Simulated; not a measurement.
CHAlCaFO: results and run times by method

CHAlCaFO (SMILES [F][Al]1[CH]2[O][Ca-]21) has 6 atoms, and is taken here with a charge of −1 and with spin multiplicity 1. A run at the r²SCAN-D4/def2-SVPD level (125 basis functions) took 3.9 s, on 2 threads of an Arm Neoverse V1. Every run below took under ten seconds.

Neighbour distances include: Ca–Al 2.77 Å, Ca–O 2.07 Å, Ca–C 3.01 Å, Al–F 1.78 Å. Single points, run with an electronic-structure code. Each one ran with 2 threads of an Arm Neoverse V1.

Method     Basis                      Energy (hartree)  Wall time  Notes
r²SCAN-D4  def2-SVPD (125 functions)  −1133.36105       3.9 s      no search from other starts
HF         STO-3G (38 functions)      −1118.57197       0.30 s

No cost ratio is given, since the runs differ in settings.

The r²SCAN-D4/def2-SVPD run was launched with:
    dft run input.yaml --threads 2 --pin off --max-ram 4350MiB --events-out events.jsonl --progress --plain --runs-dir runs

Each time is the wall time of a single run on a shared host, where other jobs can slow it. The program was a development build of December 2026, and later builds may differ in speed. Unless noted, its times include a search for a lower state from other starts. Results belong to these settings; their convergence is not shown here.
